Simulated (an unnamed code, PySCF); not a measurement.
# The cost of calculations on CH10GeOSi2

CH10GeOSi2 (SMILES [SiH3][CH2][GeH2][O][SiH3]) has 15 atoms, and is taken here as neutral and with spin multiplicity 1.

Neighbour distances include: Ge–O 1.74 Å, Ge–C 1.97 Å, Si–O 1.62 Å, Si–C 1.90 Å. Single points, computed with the unnamed code. Each one ran with 4 threads of an Arm Neoverse V1.

| Method | Basis | Energy (hartree) | Wall time | Notes |
| --- | --- | --- | --- | --- |
| r²SCAN-D4 | def2-SVP (146 functions) | −2774.71906 | 2.3 s | no search from other starts |
| HF | STO-3G (56 functions) | −2740.09205 | 0.26 s |  |

No cost ratio is given, since the runs differ in settings.

Another geometry was used too. Neighbour distances include: Ge–O 1.75 Å, Ge–C 1.97 Å, Si–O 1.62 Å, Si–C 1.90 Å. TDDFT calculation with polarisability, run with PySCF 2.14.0 (with in-house routines). Settings: def2-SVPD (209 functions); density fitting; PBE0 (6 singlets and 2 triplets). Result: lowest singlet excitation 6.77 eV, HOMO–LUMO gap 8.11 eV.

The r²SCAN-D4/def2-SVP run was launched with `dft run input.yaml --threads 4 --pin off --max-ram 7830MiB --events-out events.jsonl --progress --plain --runs-dir runs`.

Times are wall-clock times, each measured once on a host shared with other jobs, which makes it rough. The unnamed code was a development build of December 2026, and later builds may differ in speed. Unless noted, its times include a search for a lower state from other starts. Results belong to these settings; their convergence is not shown here.
